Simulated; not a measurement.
What HF and r²SCAN cost for C2H9AlOS

C2H9AlOS (SMILES CC[O][AlH2-][SH2+]) has 14 atoms, and is taken here as neutral and with spin multiplicity 1. A run at the r²SCAN-D4/def2-SVP level (123 basis functions) finished in 2.8 s, on 2 threads of an Arm Neoverse V1.

Neighbour distances include: Al–S 2.53 Å, Al–O 1.66 Å, C–O 1.40 Å, C–C 1.52 Å. Single points, run with an electronic-structure code. Each run used 2 threads of an Arm Neoverse V1.

Method     Basis                     Energy (hartree)  HOMO–LUMO gap (eV)  Wall time  Notes
r²SCAN-D4  def2-SVP (123 functions)  −797.04005        5.34                2.8 s      no search from other starts
HF         STO-3G (42 functions)     −786.08830        –                   0.20 s

No ratio is drawn from the two times, since the runs differ in settings.

The r²SCAN-D4/def2-SVP run was launched with:
    dft run input.yaml --threads 2 --pin off --max-ram 5220MiB --events-out events.jsonl --progress --plain --runs-dir runs

Each time is the wall time of a single run on a host shared with other jobs, which makes it rough. The program was a development build of December 2026, and later builds may differ in speed. Unless noted, its times include a search for a lower state from other starts. The results hold for the settings shown, and need not be converged.
